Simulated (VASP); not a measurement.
# How long does PBE0 take for Be2Sb?

The system is a crystal of composition Be2Sb. A run at the PBE0 level (3 atoms, 3×3×3 k mesh) needed 83 s in VASP, with 1 MPI rank on an Intel Xeon Platinum 8488C (Sapphire Rapids). Every run below took under five minutes.

Cell: 3 atoms, space group Fm-3m, edges of 3.882 Å, angles of 60°, 13.79 Å³ per atom. Single points, computed with VASP 6.6.1. Settings: no spin polarisation.
- PBE (plane waves to 600 eV with PAW (Be, Sb); 8×8×8 mesh): 18 s with 1 MPI rank on an Intel Xeon Platinum 8481C (Sapphire Rapids); no gap, pressure 23.7 GPa
- PBE0 (plane waves to 520 eV with PAW (Be, Sb); 3×3×3 mesh; also fields on a grid): 83 s with 1 MPI rank on an Intel Xeon Platinum 8488C (Sapphire Rapids); no gap, pressure 23.8 GPa

No ratio is drawn from the two times, since the runs differ in hardware and settings. The time of PBE0 includes a first step with PBE, which took 7.0 s.

Each step of the PBE0 run was launched with `mpirun -np 1 vasp_std > vasp.out`.

Times are wall-clock times, each measured once on a host shared with other jobs, which makes it rough. The 3×3×3 mesh is coarse, and a denser one would cost more. Results belong to these settings; their convergence is not shown here.
